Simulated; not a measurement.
# What PBE and CCSD(T) cost for C3H5ClOSi

C3H5ClOSi (SMILES C=C=C(Cl)O[SiH3]) has 11 atoms, and is taken here as neutral and with spin multiplicity 1. A run at the CCSD(T)/def2-TZVPP level (278 basis functions) took 3.6 min, on 4 threads of an Arm Neoverse V2.

Neighbour distances include: C–Cl 1.75 Å, Si–O 1.67 Å, C–O 1.34 Å, C–C 1.30 Å. Single points, run with an electronic-structure code. Each one ran with 4 threads of an Arm Neoverse V2.

| Method | Basis | Energy (hartree) | Correlation energy (hartree) | HOMO–LUMO gap (eV) | Dipole (D) | Wall time | Notes |
| --- | --- | --- | --- | --- | --- | --- | --- |
| PBE-D4 | def2-TZVPP (278 functions) | −941.73559 | – | 3.82 | 0.70 | 2.5 s | also forces |
| r²SCAN-D4 | def2-TZVPP (278 functions) | −942.13512 | – | 4.23 | 0.76 | 4.6 s | also forces |
| PBE0-D4 | def2-TZVPP (278 functions) | −941.80517 | – | 6.01 | – | 3.3 s |  |
| ωB97M-V | def2-TZVPP (278 functions) | −942.17955 | – | 10.28 | 0.74 | 12 s | also forces |
| ωB97X-V | def2-TZVPP (278 functions) | −942.11954 | – | 10.53 | – | 8.0 s |  |
| B2PLYP | def2-TZVPP (278 functions) | −941.89325 | – | – | – | 11 s | 14 frozen orbitals |
| MP2 | def2-QZVPP (518 functions) | −940.98347 | −1.08923 | – | – | 25 s | 14 frozen orbitals |
| CCSD(T) | def2-TZVPP (278 functions) | −940.97300 | −1.10923 | – | – | 3.6 min | 14 frozen orbitals |

With matching settings and hardware, r²SCAN-D4/def2-TZVPP took about 1.8 times as long as PBE-D4/def2-TZVPP, and ωB97M-V/def2-TZVPP about 4.8 times. No ratio to PBE-D4/def2-TZVPP is drawn for the other higher levels, since the runs differ in settings.

The CCSD(T)/def2-TZVPP run was launched with `dft run in.yaml --threads 4 --pin off --events-out ev --progress --plain --max-ram 10444MiB`.

Times are wall-clock times, each measured once on a shared host, where other jobs can slow it. The program was a development build of December 2026, and later builds may differ in speed. Unless noted, its times include a search for a lower state from other starts. Results belong to these settings; their convergence is not shown here.
